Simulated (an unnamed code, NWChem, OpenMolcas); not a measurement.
# BNH3OCl at 10 levels of theory: results, times and hardware

BNH3OCl has 7 atoms, and is taken here with a charge of −1 and with spin multiplicity 2. A run at the CCSD(T)/def2-SVPD level (114 basis functions) took 1.8 min in the unnamed code, on 1 thread of an Intel Xeon 6975P-C (Granite Rapids).

Neighbour distances include: B–Cl 1.79 Å, B–O 1.36 Å, B–N 1.39 Å, O–H 0.96 Å. Single points, computed with the unnamed code. Settings: def2-SVPD (114 functions); unrestricted. Hardware for each run: 1 thread of an Intel Xeon 6975P-C (Granite Rapids).

| Method | Energy (hartree) | Correlation energy (hartree) | Wall time | Notes |
| --- | --- | --- | --- | --- |
| PBE | −616.33743 | – | 11 s |  |
| revPBE | −616.57386 | – | 12 s |  |
| r²SCAN | −616.59093 | – | 19 s |  |
| HF | −615.09784 | – | 6.9 s |  |
| B3LYP | −616.73027 | – | 13 s |  |
| BHLYP | −616.62110 | – | 12 s |  |
| PBE0 | −616.37939 | – | 15 s |  |
| MP2 | −615.71758 | −0.61974 | 6.3 s | 8 frozen orbitals |
| CCSD(T) | −615.76661 | −0.66877 | 1.8 min | 8 frozen orbitals |

No ratio to PBE is drawn for the higher levels, because of different settings or searches for a lower state. The highest filled level lies above zero in at least one run, where the extra charge is then held only by the finite basis. MP2 gives 93 % of the correlation energy of CCSD(T).

The geometry is the same as above. Single points, computed with OpenMolcas 26.06. Settings: def2-SVPD (114 functions); unrestricted. Hardware for each run: 1 thread of an Intel Xeon Platinum 8259CL (Cascade Lake).

| Method | Energy (hartree) |
| --- | --- |
| PBE | −616.33743 |
| r²SCAN | −616.59091 |
| HF | −615.09784 |
| B3LYP | −616.73027 |

The highest filled level lies above zero in at least one run, where the extra charge is then held only by the finite basis.

The geometry is the same as above. Single points, run with NWChem 7.3.0. Settings: def2-SVPD (114 functions); unrestricted.

| Method | Energy (hartree) | Correlation energy (hartree) | Notes |
| --- | --- | --- | --- |
| SVWN5 | −613.97110 | – |  |
| HF | −615.09784 | – |  |
| PBE0 | −616.37939 | – |  |
| MP2 | −615.71758 | −0.61974 | 8 frozen orbitals |

The highest filled level lies above zero in at least one run, where the extra charge is then held only by the finite basis.

The CCSD(T) run was launched with `dft run in.yaml --threads 1 --pin off --max-ram 3480MiB --events-out events.jsonl --progress --plain --runs-dir runs`.

Each time is the wall time of a single run on a shared host, where other jobs can slow it. The unnamed code was a development build of December 2026, and later builds may differ in speed. Unless noted, its times include a search for a lower state from other starts. The results hold for the settings shown, and need not be converged.
